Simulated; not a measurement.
# Timings for CH5ClGaNS: r²SCAN50 and PBE-QIDH

CH5ClGaNS has 10 atoms, and is taken here with a charge of −1 and with spin multiplicity 2. A run at the PBE-QIDH/cc-pVTZ-DK level (241 basis functions) took 2.2 min, on 4 threads of an Intel Xeon at 2.5 GHz. Every run below took under five minutes.

Neighbour distances include: Ga–Cl 2.14 Å, Ga–S 2.19 Å, Ga–N 1.80 Å, C–N 1.44 Å. Single point with forces, computed with an electronic-structure code. Settings: cc-pVTZ-DK (241 functions); unrestricted. PBE-QIDH (21 frozen orbitals) took 2.2 min on 4 threads of an Intel Xeon at 2.5 GHz. Result: energy −2899.59028 hartree.

Another geometry was used too. Neighbour distances include: Ga–Cl 2.25 Å, Ga–S 2.30 Å, Ga–N 1.89 Å, C–N 1.51 Å. The geometry need not be a minimum. Single point, computed with an electronic-structure code. Settings: def2-TZVP (214 functions); unrestricted. r²SCAN50-D4 took 99 s on 4 threads of an Intel Xeon at 2.5 GHz. Result: energy −2879.05052 hartree.

The PBE-QIDH/cc-pVTZ-DK run was launched with `dft run in.yaml --threads 4 --pin off --events-out ev --progress --plain --max-ram 10444MiB`.

Each time is the wall time of a single run on a host shared with other jobs, which makes it rough. The times of the program are those of a development build of December 2026. Unless noted, its times include a search for a lower state from other starts. The results hold for the settings shown, and need not be converged.
